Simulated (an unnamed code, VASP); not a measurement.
# ScGaI6: results and run times by method

The system is a crystal of composition ScGaI6. A relaxation of cell and atoms at the r²SCAN+rVV10 level (8 atoms, 4×4×4 k mesh) finished in 2.2 min in the unnamed code, on 4 threads of an Arm Neoverse V2.

Starting cell: 8 atoms, space group P4/mmm, edges of 5.342, 5.342 and 9.098 Å, angles of 90°, 32.45 Å³ per atom. Relaxation of cell and atoms, computed with the unnamed code. Further output: fields on a grid. Settings: plane waves to 500 eV with PAW; a 4×4×4 k mesh; no spin polarisation. r²SCAN+rVV10 took 2.2 min on 4 threads of an Arm Neoverse V2. Result: relaxed volume 35.68 Å³/atom, no gap.

The cell is the same as at the start above. Single point with forces and stress, computed with VASP 6.6.1. Settings: plane waves to 500 eV with PAW (Ga_d, I, Sc_sv); a 4×4×2 k mesh; no spin polarisation; PBEsol. Result: no gap, pressure 0.0 GPa, largest force 0.006 eV/Å.

The r²SCAN+rVV10 run was launched with `dft run input.yaml --threads 4 --pin off --max-ram 4608MiB --backend cpu --events-out ev --progress --plain --runs-dir out`.

Each time is the wall time of a single run on a host shared with other jobs, which makes it rough. The unnamed code was a development build of December 2026, and later builds may differ in speed. The results hold for the settings shown, and need not be converged.
